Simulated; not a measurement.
BPbAsO5 at 2 levels of theory: results, times and hardware

The system is a periodic cell of composition BPbAsO5. A run at the r²SCAN level (24 atoms, 4×4×3 k mesh) took 2.7 min, on 1 thread of an Arm Neoverse V1.

Cell: 24 atoms, space group P3_1, edges of 7.266, 7.266 and 7.012 Å, angles of 90°, 90° and 120°, 13.36 Å³ per atom. Single points with forces, stress, populations and field gradients, computed with an electronic-structure code. Settings: a 4×4×3 k mesh; no spin polarisation. Each one ran with 1 thread of an Arm Neoverse V1.

Method  Basis        Gap (eV)  Pressure (GPa)  Largest force (eV/Å)  Wall time  Notes
PBE     PAW, 420 eV  3.50      −1.2            0.432                 92 s       also fields on a grid
r²SCAN  PAW, 500 eV  4.06      −6.3            1.086                 2.7 min

No ratio is drawn from the two times, since the runs differ in settings.

The r²SCAN run was launched with:
    dft run input.yaml --threads 1 --pin off --max-ram 2560MiB --backend cpu --events-out ev --progress --plain --runs-dir out

Each time is the wall time of a single run on a shared host, where other jobs can slow it. The program was a development build of December 2026, and later builds may differ in speed. Gaps are read on the k mesh, which can miss the band edges. The results hold for the settings shown, and need not be converged.
